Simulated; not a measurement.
What HF and r²SCAN cost for C5H7BF2

C5H7BF2 (SMILES C=C(C)C(=C)B(F)F) has 15 atoms, and is taken here as neutral and with spin multiplicity 1. A run at the r²SCAN-D4/def2-SVP level (147 basis functions) needed 1.1 s, on 4 threads of an Intel Xeon Platinum 8488C (Sapphire Rapids). Every run below took under ten seconds.

Neighbour distances: B–F 1.32 Å, C–C 1.33 to 1.50 Å, B–C 1.56 Å, C–H 1.07 to 1.09 Å. Single points, run with an electronic-structure code. Hardware for each run: 4 threads of an Intel Xeon Platinum 8488C (Sapphire Rapids).

Method     Basis                     Energy (hartree)  Wall time  Notes
r²SCAN-D4  def2-SVP (147 functions)  −418.83823        1.1 s      no search from other starts
HF         STO-3G (47 functions)     −411.60884        0.16 s

No ratio is drawn from the two times, since the runs differ in settings.

The r²SCAN-D4/def2-SVP run was launched with:
    dft run input.yaml --threads 4 --pin off --max-ram 7830MiB --events-out events.jsonl --progress --plain --runs-dir runs

Times are wall-clock times, each measured once on a shared host, where other jobs can slow it. The program was a development build of December 2026, and later builds may differ in speed. Unless noted, its times include a search for a lower state from other starts. The results hold for the settings shown, and need not be converged.
